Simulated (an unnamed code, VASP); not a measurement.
# What r²SCAN cost for BeCd2O3

The system is a crystal of composition BeCd2O3. A relaxation of cell and atoms at the r²SCAN+rVV10 level (6 atoms, 12×12×4 k mesh) finished in 66 min in VASP, with 1 MPI rank on an Intel Xeon.

Starting cell: 6 atoms, space group P3m1, edges of 3.196, 3.196 and 8.521 Å, angles of 90°, 90° and 120°, 12.56 Å³ per atom. Relaxation of cell and atoms, run with VASP 6.6.1. Settings: plane waves to 660 eV with PAW (Be, Cd, O); a 12×12×4 k mesh; no spin polarisation. r²SCAN+rVV10 took 66 min with 1 MPI rank on an Intel Xeon. Result: relaxed volume 12.68 Å³/atom, gap 0.72 eV.

The time of r²SCAN+rVV10 includes a first relaxation with PBE, which took 13 min.

Starting cell: 6 atoms, space group P1, edges of 3.141, 3.179 and 8.664 Å, angles of 90°, 90.4° and 119.1°, 12.59 Å³ per atom. Relaxation of cell and atoms, run with the unnamed code. Further output: fields on a grid. Settings: plane waves to 420 eV with PAW; a 6×6×2 k mesh; no spin polarisation; PBEsol. Result: relaxed volume 12.90 Å³/atom, gap 0.12 eV.

Each step of the r²SCAN+rVV10 run was launched with `mpirun -np 1 vasp_std > vasp.out`.

Times are wall-clock times, each measured once on a shared host, where other jobs can slow it. Gaps are read on the k mesh, which can miss the band edges. Results belong to these settings; their convergence is not shown here.
